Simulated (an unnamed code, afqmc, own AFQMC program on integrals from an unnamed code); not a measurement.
# NbCl2: results and run times by method

NbCl2 has 3 atoms, and is taken here as neutral and with spin multiplicity 2.

Neighbour distances: Nb–Cl 2.29 Å. Single points, run with the unnamed code. Settings: def2-TZVP (114 functions); unrestricted; core potential. Each one ran with 1 thread of an AMD EPYC 7R13 (Zen 3).

| Method | Energy (hartree) | Wall time | Notes |
| --- | --- | --- | --- |
| PBE | −977.09630 | 34 s |  |
| r²SCAN | −977.42769 | 70 s |  |
| B3LYP | −977.50501 | 33 s |  |
| PBE0 | −977.14014 | 22 s |  |
| ωB97M-V | −977.31949 | 79 s |  |
| B2PLYP | −977.02109 | 27 s | 14 frozen orbitals |

No ratio to PBE is drawn for the higher levels, because of searches for a lower state. ⟨S²⟩ of the unrestricted determinant reaches 1.73, against 0.75 for a pure spin state.

The geometry is the same as above. Single point, run with afqmc (an in-house AFQMC program). Settings: def2-TZVP (114 functions); restricted open-shell; 19 correlated electrons; integrals made beforehand; AFQMC/CISD (phaseless, with the CISD trial state; statistical error 0.24 millihartree) on one NVIDIA H100 GPU and 2 threads of an AMD EPYC 7R13 (Zen 3). Result: energy −976.00840 hartree.

The AFQMC/CISD run was launched with `afqmc ham --method phaseless --trial cisd --walkers 1400 --populations 20 --least-time 60 --time-step 0.005 --steps-per-block 50 --equilibration-blocks 40 --max-blocks 4000 --target-error 0.00026 --factor-cut 1e-05 --start spin_pure --seed 4898 --release-times 0.24,0.6,1.2,1.8,2.6 --release-step 0.04 --release-every 4 --taylor-order 6`.

Times are wall-clock times, each measured once on a shared host, where other jobs can slow it. The times of the unnamed code are those of a development build of December 2026. Unless noted, its times include a search for a lower state from other starts. Results belong to these settings; their convergence is not shown here.
